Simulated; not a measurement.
# C3H9BrO2Si at 2 levels of theory: results, times and hardware

C3H9BrO2Si (SMILES CO[Si](C)(Br)OC) has 16 atoms, and is taken here as neutral and with spin multiplicity 3, which need not be its ground state. A run at the PBE0/def2-SVPD level (243 basis functions) took 76 s, on 4 threads of an Arm Neoverse V1. Every run below took under five minutes.

Neighbour distances include: Si–Br 2.26 Å, Si–O 1.64 to 1.65 Å, Si–C 1.85 Å, C–O 1.41 Å. Single point, run with an electronic-structure code. Settings: def2-SVPD (243 functions); unrestricted. PBE0 took 76 s on 4 threads of an Arm Neoverse V1. Result: energy −3132.40233 hartree.

Another geometry was used too. Neighbour distances include: Si–Br 2.22 Å, Si–O 1.61 to 1.62 Å, Si–C 1.88 Å, C–O 1.40 Å. Single point, computed with an electronic-structure code. Settings: def2-SVP (165 functions); unrestricted; no search from other starts. r²SCAN-D4 took 13 s on 4 threads of an Arm Neoverse V1. Result: energy −3132.89226 hartree.

The PBE0/def2-SVPD run was launched with `dft run input.yaml --threads 4 --pin off --max-ram 7830MiB --events-out events.jsonl --progress --plain --runs-dir runs`.

Times are wall-clock times, each measured once on a shared host, where other jobs can slow it. The program was a development build of December 2026, and later builds may differ in speed. Unless noted, its times include a search for a lower state from other starts. Results belong to these settings; their convergence is not shown here.
